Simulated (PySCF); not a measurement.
# Timings for C6H13As: WP04 and PBE0

C6H13As (SMILES CC1C[AsH]C(C)C1) has 20 atoms, and is taken here as neutral and with spin multiplicity 1. An NMR calculation at the PBE0/pcSseg-1 level (208 basis functions) finished in 39 s in PySCF, on 1 thread of an Arm Neoverse V2.

Neighbour distances: C–As 1.98 to 2.02 Å, C–C 1.52 to 1.53 Å, As–H 1.53 Å, C–H 1.10 to 1.11 Å. NMR calculations, run with PySCF 2.14.0 (with in-house routines). Settings: pcSseg-1 (208 functions); density fitting. Each one ran with 1 thread of an Arm Neoverse V2.
- PBE0 (continuum solvent, chloroform; also field gradients): 39 s; mean C shielding 150.2 ppm, mean H shielding 29.68 ppm, HOMO–LUMO gap 7.43 eV
- WP04: 38 s; mean C shielding 136.7 ppm, mean H shielding 30.13 ppm, HOMO–LUMO gap 6.72 eV

No ratio is drawn from the two times, since the runs differ in settings.

Each time is the wall time of a single run on a shared host, where other jobs can slow it. The results hold for the settings shown, and need not be converged.
